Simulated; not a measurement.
What LDA and CCSD(T) cost for C2H4FGeNO

C2H4FGeNO (SMILES C[O][GeH]([F])[C]#N) has 10 atoms, and is taken here as neutral and with spin multiplicity 1. A run at the CCSD(T)/def2-TZVPP level (259 basis functions) finished in 3.8 min, on 4 threads of an Intel Xeon at 2.8 GHz. Every run below took under five minutes.

Neighbour distances include: Ge–F 1.73 Å, Ge–O 1.74 Å, Ge–C 1.91 Å, C–O 1.42 Å. Single points, run with an electronic-structure code. Hardware for each run: 4 threads of an Intel Xeon at 2.8 GHz.

Method     Basis                       Energy (hartree)  Correlation energy (hartree)  HOMO–LUMO gap (eV)  Dipole (D)  Wall time  Notes
LDA        def2-TZVPP (259 functions)  −2380.09987       –                             5.26                –           1.6 s
revPBE-D4  def2-TZVPP (259 functions)  −2385.36506       –                             5.46                –           2.3 s
B97M-V     def2-TZVPP (259 functions)  −2385.15022       –                             6.11                –           8.5 s
r²SCAN-D4  def2-TZVPP (259 functions)  −2385.44180       –                             5.96                4.36        4.7 s      also forces
HSE06-D4   def2-TZVPP (259 functions)  −2384.99548       –                             7.20                –           3.5 s
PBE0-D4    def2-TZVPP (259 functions)  −2385.00959       –                             7.99                –           3.0 s
ωB97X-V    def2-TZVPP (259 functions)  −2385.31615       –                             12.71               –           8.0 s
B2PLYP     def2-TZVPP (259 functions)  −2385.03519       –                             –                   –           6.0 s      14 frozen orbitals
MP2        def2-QZVPP (494 functions)  −2383.99837       −1.57877                      –                   –           29 s       14 frozen orbitals
RPA@PBE    def2-TZVPP (259 functions)  −2384.18487       −1.90887                      –                   –           6.0 s      14 frozen orbitals
CCSD(T)    def2-TZVPP (259 functions)  −2383.66709       −1.30364                      –                   –           3.8 min    14 frozen orbitals

At the same numerical settings on the same kind of machine, B2PLYP/def2-TZVPP took about 3.9 times as long as LDA/def2-TZVPP, RPA@PBE/def2-TZVPP about 3.9 times and CCSD(T)/def2-TZVPP about 150 times. No ratio to LDA/def2-TZVPP is drawn for r²SCAN-D4/def2-TZVPP or MP2/def2-QZVPP, since the runs differ in settings.

The CCSD(T)/def2-TZVPP run was launched with:
    dft run in.yaml --threads 4 --pin off --events-out ev --progress --plain --max-ram 10444MiB

Times are wall-clock times, each measured once on a shared host, where other jobs can slow it. The program was a development build of December 2026, and later builds may differ in speed. Unless noted, its times include a search for a lower state from other starts. The results hold for the settings shown, and need not be converged.
